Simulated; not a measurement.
# C9 at 7 levels of theory: results, times and hardware

C9 has 9 atoms, and is taken here with a charge of +1 and with spin multiplicity 2. A run at the PBE0-D4/def2-SVP level (126 basis functions) finished in 13 s, on 4 threads of an Arm Neoverse V2. Every run below took under five minutes.

Neighbour distances: C–C 1.27 to 1.31 Å. Single points, computed with an electronic-structure code. Settings: unrestricted. Each one ran with 4 threads of an Arm Neoverse V2.

| Method | Basis | Energy (hartree) | Wall time | Notes |
| --- | --- | --- | --- | --- |
| LDA | def2-TZVPP | −339.14487 | 44 s |  |
| PBE-D4 | def2-TZVPP | −341.88751 | 65 s |  |
| r²SCAN-D4 | def2-TZVPP | −342.10027 | 3.1 min |  |
| B3LYP-D4 | def2-TZVPP | −342.30913 | 58 s |  |
| PBE0-D4 | def2-SVP (126 functions) | −341.48150 | 13 s |  |
| ωB97M-V | def2-TZVPP | −342.15427 | 84 s |  |
| B2PLYP | def2-TZVPP | −341.98885 | 4.3 min | 9 frozen orbitals |

No ratio to PBE-D4/def2-TZVPP is drawn for the higher levels, because of different settings or searches for a lower state. ⟨S²⟩ of the unrestricted determinant reaches 1.30, against 0.75 for a pure spin state.

The PBE0-D4/def2-SVP run was launched with `dft run input.yaml --threads 4 --pin off --max-ram 10240MiB --backend cpu --events-out ev --progress --plain --runs-dir out`.

Times are wall-clock times, each measured once on a shared host, where other jobs can slow it. The program was a development build of December 2026, and later builds may differ in speed. Unless noted, its times include a search for a lower state from other starts. The results hold for the settings shown, and need not be converged.
